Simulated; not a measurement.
Zn2Sn5N at 2 levels of theory: results, times and hardware

The system is a crystal of composition Zn2Sn5N. A run at the r²SCAN level (8 atoms, 8×8×8 k mesh) needed 45 s, on 1 thread of an Intel Xeon 6975P-C (Granite Rapids). Every run below took under a minute.

Starting cell: 8 atoms, space group I4/mmm, edges of 6.390 Å, angles of 117.2°, 117.2° and 95°, 23.96 Å³ per atom. Relaxation of cell and atoms, run with an electronic-structure code. Settings: plane waves to 420 eV with PAW; a 4×4×4 k mesh; no spin polarisation. PBE took 47 s on 1 thread of an Intel Xeon 6975P-C (Granite Rapids). Result: relaxed volume 32.17 Å³/atom, no gap.

Another cell: 8 atoms, space group I4/mmm, edges of 7.114 Å, angles of 132.6°, 132.6° and 69.3°, 23.92 Å³ per atom. Single point with forces and stress, computed with an electronic-structure code. Settings: plane waves to 500 eV with PAW; an 8×8×8 k mesh; no spin polarisation. r²SCAN took 45 s on 1 thread of an Intel Xeon 6975P-C (Granite Rapids). Result: no gap, pressure −2.2 GPa, largest force 0.272 eV/Å.

The r²SCAN run was launched with:
    dft run input.yaml --threads 1 --pin off --max-ram 2560MiB --backend cpu --events-out ev --progress --plain --runs-dir out

Each time is the wall time of a single run on a host shared with other jobs, which makes it rough. The times of the program are those of a development build of December 2026. The results hold for the settings shown, and need not be converged.
